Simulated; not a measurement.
# Ce3MnBi5: results and run times by method

The system is a crystal of composition Ce3MnBi5. A run at the r²SCAN level (18 atoms, 4×4×5 k mesh) took 42 min, on 2 threads of an Intel Xeon at 2.5 GHz (Skylake/Cascade Lake).

Cell: 18 atoms, space group P6_3/mcm, edges of 9.409, 9.409 and 6.434 Å, angles of 90°, 90° and 120°, 27.40 Å³ per atom. Single points with forces, stress, populations, fields on a grid and field gradients, computed with an electronic-structure code. Settings: a 4×4×5 k mesh; spin-polarised. Each run used 2 threads of an Intel Xeon at 2.5 GHz (Skylake/Cascade Lake).
- PBE (plane waves to 420 eV with PAW): 16 min; no gap, pressure 3.2 GPa, net moment 11.50 μB
- r²SCAN (plane waves to 500 eV with PAW): 42 min; no gap, pressure 4.7 GPa, net moment 13.35 μB

No ratio is drawn from the two times, since the runs differ in settings.

The r²SCAN run was launched with `dft run input.yaml --threads 2 --pin off --max-ram 5120MiB --backend cpu --events-out ev --progress --plain --runs-dir out`.

Each time is the wall time of a single run on a host shared with other jobs, which makes it rough. The times of the program are those of a development build of December 2026. With spin, its times can include a search for a lower state. Some runs may not have reached the lowest state. Results belong to these settings; their convergence is not shown here.
